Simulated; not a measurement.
# How long does CCSDT(Q) take for GaAs?

GaAs has 2 atoms, and is taken here with a charge of −1 and with spin multiplicity 6, which need not be its ground state. A run at the CCSDT(Q)/aug-cc-pVDZ level (72 basis functions) finished in 59 s, on 1 thread of an Arm Neoverse V1. Every run below took under five minutes.

Neighbour distances: Ga–As 2.46 Å. Single points, computed with an electronic-structure code. Settings: aug-cc-pVDZ (72 functions). Hardware for each run: 1 thread of an Arm Neoverse V1.

| Method | Energy (hartree) | Correlation energy (hartree) | Wall time | Notes |
| --- | --- | --- | --- | --- |
| PBE | −4159.94923 | – | 15 s | unrestricted |
| revPBE | −4160.26211 | – | 21 s | unrestricted |
| r²SCAN | −4160.55436 | – | 24 s | unrestricted |
| HF | −4157.34390 | – | 13 s | unrestricted |
| B3LYP | −4160.66156 | – | 14 s | unrestricted |
| PBE0 | −4160.05408 | – | 11 s | unrestricted |
| ωB97M-V | −4160.34475 | – | 20 s | unrestricted |
| B2PLYP | −4159.73574 | – | 9.0 s | 28 frozen orbitals; unrestricted |
| MP2 | −4157.44732 | −0.10945 | 20 s | 28 frozen orbitals; restricted open-shell |
| RPA@PBE | −4157.53406 | −0.22582 | 22 s | 28 frozen orbitals; unrestricted |
| BCCD | −4157.47368 | −0.12978 | 38 s | 28 frozen orbitals; unrestricted |
| CCSD(T) | −4157.47864 | −0.13474 | 41 s | 28 frozen orbitals; unrestricted |
| CCSDT(Q) | −4157.48018 | −0.13628 | 59 s | 28 frozen orbitals; unrestricted |

No ratio to PBE is drawn for the higher levels, because of different settings or searches for a lower state. The highest filled level lies above zero in at least one run, where the extra charge is then held only by the finite basis. CCSDT(Q) lies 1.54 millihartree below CCSD(T).

The CCSDT(Q) run was launched with `dft run in.yaml --threads 1 --pin off --events-out ev --progress --plain --max-ram 2393MiB`.

Times are wall-clock times, each measured once on a shared host, where other jobs can slow it. The program was a development build of December 2026, and later builds may differ in speed. Unless noted, its times include a search for a lower state from other starts. Results belong to these settings; their convergence is not shown here.
